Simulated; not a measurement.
# Timings for CH3BClFO: PBE, CCSD(T) and more

CH3BClFO has 8 atoms, and is taken here with a charge of −1 and with spin multiplicity 2. A run at the CCSD(T)/def2-SVP level (89 basis functions) took 17 s, on 1 thread of an AMD EPYC 9R45 (Zen 5). Every run below took under a minute.

Neighbour distances include: B–Cl 2.01 Å, C–O 1.38 Å, B–F 1.38 Å, B–O 1.42 Å. Single points, run with an electronic-structure code. Settings: def2-SVP (89 functions); unrestricted. Each run used 1 thread of an AMD EPYC 9R45 (Zen 5).

| Method | Energy (hartree) | Correlation energy (hartree) | Wall time | Notes |
| --- | --- | --- | --- | --- |
| PBE | −699.35104 | – | 1.5 s |  |
| r²SCAN | −699.66527 | – | 3.3 s |  |
| HF | −697.86992 | – | 0.78 s |  |
| B3LYP | −699.82720 | – | 2.0 s |  |
| ωB97M-V | −699.70253 | – | 7.5 s |  |
| MP2 | −698.58884 | −0.71892 | 0.84 s | 9 frozen orbitals |
| CCSD(T) | −698.64306 | −0.77314 | 17 s | 9 frozen orbitals |

No ratio to PBE is drawn for the higher levels, because of different settings or searches for a lower state. MP2 gives 93 % of the correlation energy of CCSD(T).

The CCSD(T) run was launched with `dft run run.yaml --threads 1 --pin off --max-ram 3480MiB --events-out events.jsonl --progress --plain --runs-dir runs`.

Times are wall-clock times, each measured once on a host shared with other jobs, which makes it rough. The times of the program are those of a development build of December 2026. Unless noted, its times include a search for a lower state from other starts. Results belong to these settings; their convergence is not shown here.
